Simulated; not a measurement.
# The cost of calculations on CdZn3Ge4P8

The system is a periodic cell of composition CdZn3Ge4P8. A run at the r²SCAN level (64 atoms, 1×1×1 shifted k mesh) finished in 6.8 s, on one NVIDIA GB300 GPU and 8 threads of an Arm Neoverse V2. Every run below took under ten seconds.

Cell: 64 atoms, space group P1, edges of 10.976, 10.976 and 10.737 Å, angles of 90°, 20.21 Å³ per atom. Single points with forces, populations and analysis of states, run with an electronic-structure code. Settings: a 1×1×1 shifted k mesh; no spin polarisation; symmetry off. Hardware for each run: one NVIDIA GB300 GPU and 8 threads of an Arm Neoverse V2.

| Method | Basis | Gap (eV) | Largest force (eV/Å) | Wall time |
| --- | --- | --- | --- | --- |
| PBE | PAW, 420 eV | 1.12 | 10.188 | 4.4 s |
| r²SCAN | PAW, 500 eV | 1.34 | 10.259 | 6.8 s |

No cost ratio is given, since the runs differ in settings. The forces show that the atoms are well away from equilibrium.

The r²SCAN run was launched with `dft run in.yaml --threads 8 --pin off --max-ram 118750MiB --runs-dir r --events-out ev --progress --plain --backend cuda --devices 0,`.

Each time is the wall time of a single run on a host shared with other jobs, which makes it rough. Other jobs may have used the GPU too. The program was a development build of December 2026, and later builds may differ in speed. Gaps are read on the k mesh, which can miss the band edges. The results hold for the settings shown, and need not be converged.
